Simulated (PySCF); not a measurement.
C4H9ClO3Si2 at 2 levels of theory: results, times and hardware

C4H9ClO3Si2 (SMILES CC(=O)OC1C[SiH2]O[SiH]1Cl) has 19 atoms, and is taken here as neutral and with spin multiplicity 1. An NMR calculation at the PBE0/pcSseg-1 level (236 basis functions) took 64 s in PySCF, on 1 thread of an Arm Neoverse V1. Every run below took under five minutes.

Neighbour distances include: Si–Cl 1.99 Å, Si–O 1.62 to 1.66 Å, Si–C 1.91 to 1.93 Å, C–O 1.22 to 1.44 Å. NMR calculation with field gradients, run with PySCF 2.14.0 (with in-house routines). Settings: pcSseg-1 (236 functions); density fitting. PBE0 took 64 s on 1 thread of an Arm Neoverse V1. Result: mean C shielding 112.9 ppm, mean H shielding 28.49 ppm, HOMO–LUMO gap 7.76 eV.

Another geometry was used too. Neighbour distances include: Si–Cl 2.00 Å, Si–O 1.63 to 1.66 Å, Si–C 1.92 to 1.93 Å, C–O 1.22 to 1.44 Å. NMR calculation with field gradients and fields on a grid, computed with PySCF 2.14.0 (with in-house routines). Settings: 6-31G* (170 functions); density fitting. KT2 took 71 s on 1 thread of an Arm Neoverse V1. Result: mean C shielding 131.1 ppm, mean H shielding 29.08 ppm, HOMO–LUMO gap 5.49 eV.

Times are wall-clock times, each measured once on a shared host, where other jobs can slow it. Results belong to these settings; their convergence is not shown here.
